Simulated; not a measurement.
# Timings for CH3OSi: PBE, CCSD(T) and more

CH3OSi has 6 atoms, and is taken here with a charge of −1 and with spin multiplicity 1. A run at the CCSD(T)/def2-TZVPPD level (176 basis functions) needed 23 s, on 2 threads of an Arm Neoverse V2. Every run below took under a minute.

Neighbour distances: Si–C 1.64 Å, O–H 0.96 to 0.99 Å, C–H 1.08 Å. No bond of normal length joins H2O and CHSi, which come within 2.13 Å. Single points, computed with an electronic-structure code. Settings: def2-TZVPPD (176 functions). Each run used 2 threads of an Arm Neoverse V2.
- PBE-D4: 1.3 s; energy −404.36640 hartree
- r²SCAN-D4: 2.5 s; energy −404.54916 hartree
- B3LYP-D4: 1.9 s; energy −404.67228 hartree
- PBE0-D4: 1.7 s; energy −404.38601 hartree, HOMO–LUMO gap 4.91 eV
- ωB97M-V: 6.0 s; energy −404.57571 hartree
- CCSD(T) (7 frozen orbitals): 23 s; energy −403.98557 hartree, correlation energy −0.60377 hartree

On like hardware and at like settings, r²SCAN-D4 took about 1.9 times as long as PBE-D4, ωB97M-V about 4.6 times and CCSD(T) about 18 times.

The CCSD(T) run was launched with `dft run in.yaml --threads 2 --pin off --events-out ev --progress --plain --max-ram 4352MiB`.

Times are wall-clock times, each measured once on a shared host, where other jobs can slow it. The program was a development build of December 2026, and later builds may differ in speed. Unless noted, its times include a search for a lower state from other starts. Results belong to these settings; their convergence is not shown here.
